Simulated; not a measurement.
# C3H13BNP: results and run times by method

C3H13BNP (SMILES CCC[NH2+][BH2-]P) has 19 atoms, and is taken here as neutral and with spin multiplicity 1. A run at the CCSD(T)/def2-SVP level (153 basis functions) needed 32 s, on 4 threads of an Arm Neoverse V1. Every run below took under a minute.

Neighbour distances include: B–P 1.97 Å, C–N 1.48 Å, C–C 1.53 Å, B–N 1.63 Å. Single points, computed with an electronic-structure code. Each run used 4 threads of an Arm Neoverse V1.

| Method | Basis | Energy (hartree) | Correlation energy (hartree) | Wall time | Notes |
| --- | --- | --- | --- | --- | --- |
| MP2 | def2-TZVPP (379 functions) | −542.17361 | −1.03912 | 9.6 s | 10 frozen orbitals |
| CCSD(T) | def2-SVP (153 functions) | −541.76020 | −0.96169 | 32 s | 10 frozen orbitals |

No ratio is drawn from the two times, since the runs differ in settings.

Another geometry was used too. Neighbour distances include: B–P 1.98 Å, C–N 1.46 Å, C–C 1.53 Å, B–N 1.63 Å. Single point, computed with an electronic-structure code. Settings: def2-SVP (153 functions); no search from other starts. r²SCAN-D4 took 2.0 s on 4 threads of an Arm Neoverse V1. Result: energy −542.69558 hartree.

The CCSD(T)/def2-SVP run was launched with `dft run input.yaml --threads 4 --pin off --max-ram 7830MiB --events-out events.jsonl --progress --plain --runs-dir runs`.

Times are wall-clock times, each measured once on a shared host, where other jobs can slow it. The times of the program are those of a development build of December 2026. Unless noted, its times include a search for a lower state from other starts. Results belong to these settings; their convergence is not shown here.
